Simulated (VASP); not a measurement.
The cost of calculations on Nb2InC

The system is a crystal of composition Nb2InC. A run at the r²SCAN level (8 atoms, 8×8×2 k mesh) took 12 min in VASP, with 1 MPI rank on an AMD EPYC (Zen 5).

Cell: 8 atoms, space group P6_3/mmc, edges of 3.194, 3.194 and 14.454 Å, angles of 90°, 90° and 120°, 15.96 Å³ per atom. Single points with forces and stress, run with VASP 6.6.1. Settings: no spin polarisation.

Method  Basis                         k mesh  Gap (eV)  Pressure (GPa)  Largest force (eV/Å)  Wall time  Hardware
PBE     PAW (C, In_d, Nb_sv), 600 eV  6×6×2   none      −1.0            0.409                 2.3 min    1 MPI rank, Intel Xeon Platinum 8259CL (Cascade Lake)
r²SCAN  PAW (C, In_d, Nb_sv), 660 eV  8×8×2   none      −2.3            0.469                 12 min     1 MPI rank, AMD EPYC (Zen 5)

No cost ratio is given, since the runs differ in hardware and settings. The time of r²SCAN includes a first step with PBE, which took 2.8 min.

Each step of the r²SCAN run was launched with:
    mpirun -np 1 vasp_std > vasp.out

Times are wall-clock times, each measured once on a host shared with other jobs, which makes it rough. The results hold for the settings shown, and need not be converged.
